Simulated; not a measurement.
# C3H4N: results and run times by method

C3H4N has 8 atoms, and is taken here with a charge of +1 and with spin multiplicity 1. A geometry optimisation at the PBE0-D4/def2-TZVP level (148 basis functions) finished in 18 s, on 2 threads of an Arm Neoverse V2. Every run below took under a minute.

Neighbour distances at the start: C–N 1.31 to 1.33 Å, C–C 1.31 Å, N–H 1.04 Å, C–H 1.11 to 1.12 Å. Geometry optimisation, computed with an electronic-structure code. Settings: def2-TZVP (148 functions). PBE0-D4 took 18 s on 2 threads of an Arm Neoverse V2. Result: energy −170.84653 hartree.

Neighbour distances at the start: C–N 1.28 to 1.35 Å, C–C 1.20 Å, N–H 1.02 Å, C–H 1.06 to 1.08 Å. Geometry optimisation, run with an electronic-structure code. Settings: def2-SVP (76 functions). PBE-D4 took 17 s on 2 threads of an Arm Neoverse V2. Result: energy −170.66178 hartree.

The PBE0-D4/def2-TZVP run was launched with `dft run in.yaml --threads 2 --pin off --events-out ev --progress --plain --max-ram 4352MiB`.

Each time is the wall time of a single run on a shared host, where other jobs can slow it. The program was a development build of December 2026, and later builds may differ in speed. Unless noted, its times include a search for a lower state from other starts. Results belong to these settings; their convergence is not shown here.
